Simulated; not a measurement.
# How long does CCSD(T) take for BSbHO?

BSbHO (SMILES [BH-]1=[Sb][O]1) has 4 atoms, and is taken here with a charge of −1 and with spin multiplicity 1. A run at the CCSD(T)/def2-TZVPPD level (150 basis functions) finished in 68 s, on 1 thread of an Arm Neoverse V2.

Neighbour distances: Sb–O 2.42 Å, B–Sb 2.20 Å, B–O 1.30 Å, B–H 1.22 Å. Single points, computed with an electronic-structure code. Settings: core potential. Each one ran with 1 thread of an Arm Neoverse V2.
- PBE0 (def2-TZVPD, 142 functions; also forces): 4.2 s; energy −340.90857 hartree, HOMO–LUMO gap 2.22 eV
- CCSD(T) (def2-TZVPPD, 150 functions; 6 frozen orbitals): 68 s; energy −340.16874 hartree, correlation energy −0.71684 hartree

No ratio is drawn from the two times, since the runs differ in settings. The highest filled level lies above zero in at least one run, where the extra charge is then held only by the finite basis.

The CCSD(T)/def2-TZVPPD run was launched with `dft run input.yaml --threads 1 --pin off --max-ram 2610MiB --events-out events.jsonl --progress --plain --runs-dir runs`.

Times are wall-clock times, each measured once on a shared host, where other jobs can slow it. The program was a development build of December 2026, and later builds may differ in speed. Unless noted, its times include a search for a lower state from other starts. The results hold for the settings shown, and need not be converged.
